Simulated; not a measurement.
# Pb2S5: results and run times by method

Pb2S5 has 7 atoms, and is taken here with a charge of −1 and with spin multiplicity 2. A run at the RPA@PBE/def2-SVPD level (199 basis functions) finished in 35 s, on 4 threads of an AMD EPYC 7571, building on an earlier run. Every run below took under a minute.

Neighbour distances: Pb–S 2.58 to 2.73 Å, S–S 2.06 Å. Single points, run with an electronic-structure code. Settings: unrestricted; no search from other starts; core potential; started from an earlier run. Each one ran with 4 threads of an AMD EPYC 7571.

| Method | Basis | Energy (hartree) | Correlation energy (hartree) | Wall time | Notes |
| --- | --- | --- | --- | --- | --- |
| PBE-D4 | def2-SVPD (199 functions) | −2375.64562 | – | 18 s |  |
| r²SCAN-D4 | def2-SVP (142 functions) | −2376.42797 | – | 28 s | also forces |
| PBE0-D4 | def2-SVPD (199 functions) | −2375.71810 | – | 30 s |  |
| MP2 | def2-SVPD (199 functions) | −2371.84039 | −0.91072 | 42 s | 33 frozen orbitals |
| RPA@PBE | def2-SVPD (199 functions) | −2372.30915 | −1.47623 | 35 s | 33 frozen orbitals |

No ratio to PBE-D4/def2-SVPD is drawn for the higher levels, because of different settings or a start from an earlier run.

The RPA@PBE/def2-SVPD run was launched with `dft run in.yaml --threads 4 --pin off --events-out ev --progress --plain --max-ram 4787MiB`.

Times are wall-clock times, each measured once on a shared host, where other jobs can slow it. The program was a development build of December 2026, and later builds may differ in speed. The results hold for the settings shown, and need not be converged.
